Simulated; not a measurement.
# CH5BOSi at 6 levels of theory: results, times and hardware

CH5BOSi has 9 atoms, and is taken here as neutral and with spin multiplicity 1. A run at the CCSD(T)/def2-TZVPP level (205 basis functions) needed 71 s, on 2 threads of an Arm Neoverse V1. Every run below took under five minutes.

Neighbour distances include: Si–C 1.70 Å, B–O 1.20 Å, Si–H 1.48 Å, C–H 1.08 Å. No bond of normal length joins BHO and CH4Si, which come within 2.98 Å. Single points, run with an electronic-structure code. Settings: def2-TZVPP (205 functions). Hardware for each run: 2 threads of an Arm Neoverse V1.

| Method | Energy (hartree) | Correlation energy (hartree) | HOMO–LUMO gap (eV) | Wall time | Notes |
| --- | --- | --- | --- | --- | --- |
| PBE-D4 | −430.39130 | – | – | 2.5 s |  |
| r²SCAN-D4 | −430.60784 | – | – | 4.6 s |  |
| B3LYP-D4 | −430.76130 | – | – | 3.0 s |  |
| PBE0-D4 | −430.42395 | – | 5.44 | 3.3 s |  |
| ωB97M-V | −430.63499 | – | – | 10 s |  |
| CCSD(T) | −429.98406 | −0.68934 | – | 71 s | 8 frozen orbitals |

On like hardware and at like settings, r²SCAN-D4 took about 1.8 times as long as PBE-D4, ωB97M-V about 4.0 times and CCSD(T) about 28 times.

The CCSD(T) run was launched with `dft run in.yaml --threads 2 --pin off --events-out ev --progress --plain --max-ram 4352MiB`.

Each time is the wall time of a single run on a shared host, where other jobs can slow it. The program was a development build of December 2026, and later builds may differ in speed. Unless noted, its times include a search for a lower state from other starts. The results hold for the settings shown, and need not be converged.
